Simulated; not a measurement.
# How long does PBE0 take for CH5BiO?

CH5BiO has 8 atoms, and is taken here with a charge of −1 and with spin multiplicity 2. A run at the PBE0-D4/def2-TZVPD level (178 basis functions) finished in 4.5 s, on 4 threads of an Arm Neoverse V1, building on an earlier run.

Neighbour distances: Bi–O 2.09 Å, C–O 1.41 Å, Bi–H 1.80 Å, C–H 1.09 to 1.10 Å. Single points, computed with an electronic-structure code. Settings: def2-TZVPD (178 functions); unrestricted; no search from other starts; core potential; started from an earlier run. Each run used 4 threads of an Arm Neoverse V1.

| Method | Energy (hartree) | Wall time |
| --- | --- | --- |
| PBE-D4 | −330.87485 | 3.3 s |
| r²SCAN-D4 | −331.01535 | 7.0 s |
| PBE0-D4 | −330.84895 | 4.5 s |

No ratio to PBE-D4 is drawn for r²SCAN-D4 or PBE0-D4, because of a start from an earlier run. The highest filled level lies above zero in at least one run, where the extra charge is then held only by the finite basis.

The PBE0-D4 run was launched with `dft run in.yaml --threads 4 --pin off --events-out ev --progress --plain --max-ram 3916MiB`.

Each time is the wall time of a single run on a shared host, where other jobs can slow it. The program was a development build of December 2026, and later builds may differ in speed. Results belong to these settings; their convergence is not shown here.
